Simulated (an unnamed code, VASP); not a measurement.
# The cost of calculations on FeF

The system is a crystal of composition FeF. A run at the r²SCAN level (2 atoms, 12×12×12 k mesh) took 8.0 min in VASP, with 1 MPI rank on an Intel Xeon Platinum 8259CL (Cascade Lake).

Starting cell: 2 atoms, space group R-3m, edges of 2.804 Å, angles of 65.3°, 8.69 Å³ per atom. Relaxation of cell and atoms, computed with the unnamed code. Further output: populations. Settings: plane waves to 420 eV with PAW; a 12×12×12 k mesh; spin-polarised; PBEsol. Result: relaxed volume 10.96 Å³/atom, no gap, net moment 3.26 μB.

Another cell: 2 atoms, space group R-3m, edges of 2.917 Å, angles of 76.2°, 11.49 Å³ per atom. Single point with forces, stress and populations, computed with VASP 6.6.1. Settings: plane waves to 660 eV with PAW (F, Fe); a 12×12×12 k mesh; spin-polarised. r²SCAN took 8.0 min with 1 MPI rank on an Intel Xeon Platinum 8259CL (Cascade Lake). Result: no gap, pressure −0.3 GPa, net moment 3.30 μB.

The time of r²SCAN includes a first step with PBE, which took 2.0 min.

Each step of the r²SCAN run was launched with `mpirun -np 1 vasp_std > vasp.out`.

Times are wall-clock times, each measured once on a host shared with other jobs, which makes it rough. Results belong to these settings; their convergence is not shown here.
